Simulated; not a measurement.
# C2H7GaN: results and run times by method

C2H7GaN (SMILES [CH2][N](C)[GaH2]) has 11 atoms, and is taken here as neutral and with spin multiplicity 2. A run at the CCSD(T)/def2-SVP level (109 basis functions) finished in 14 s, on 4 threads of an Intel Xeon 6975P-C (Granite Rapids). Every run below took under a minute.

Neighbour distances: Ga–N 1.86 Å, C–N 1.35 to 1.45 Å, Ga–H 1.56 Å, C–H 1.08 to 1.10 Å. Single points, computed with an electronic-structure code. Settings: unrestricted. Hardware for each run: 4 threads of an Intel Xeon 6975P-C (Granite Rapids).

| Method | Basis | Energy (hartree) | Correlation energy (hartree) | Dipole (D) | Wall time | Notes |
| --- | --- | --- | --- | --- | --- | --- |
| LDA | def2-TZVPP (239 functions) | −2055.78029 | – | – | 1.4 s |  |
| BLYP-D4 | def2-TZVPP (239 functions) | −2060.04791 | – | – | 2.2 s |  |
| B97M-V | def2-TZVPP (239 functions) | −2059.64949 | – | – | 7.5 s |  |
| r²SCAN-D4 | def2-TZVPP (239 functions) | −2059.93609 | – | 1.37 | 4.4 s | also forces |
| HSE06-D4 | def2-TZVPP (239 functions) | −2059.60230 | – | – | 3.4 s |  |
| PBE0-D4 | def2-TZVPP (239 functions) | −2059.61134 | – | – | 3.1 s |  |
| r²SCANh-D4 | def2-TZVPP (239 functions) | −2059.91826 | – | – | 4.7 s |  |
| B2PLYP | def2-TZVPP (239 functions) | −2059.53473 | – | – | 6.0 s | 12 frozen orbitals |
| MP2 | def2-TZVPP (239 functions) | −2058.28130 | −0.77461 | – | 3.6 s | 12 frozen orbitals |
| RPA@PBE | def2-TZVPP (239 functions) | −2058.72703 | −1.29027 | – | 6.5 s | 12 frozen orbitals |
| CCSD(T) | def2-SVP (109 functions) | −2057.82380 | −0.71557 | – | 14 s | 12 frozen orbitals |

No ratio to LDA/def2-TZVPP is drawn for the higher levels, because of different settings or searches for a lower state.

The CCSD(T)/def2-SVP run was launched with `dft run in.yaml --threads 4 --pin off --events-out ev --progress --plain --max-ram 10444MiB`.

Times are wall-clock times, each measured once on a host shared with other jobs, which makes it rough. The program was a development build of December 2026, and later builds may differ in speed. Unless noted, its times include a search for a lower state from other starts. Results belong to these settings; their convergence is not shown here.
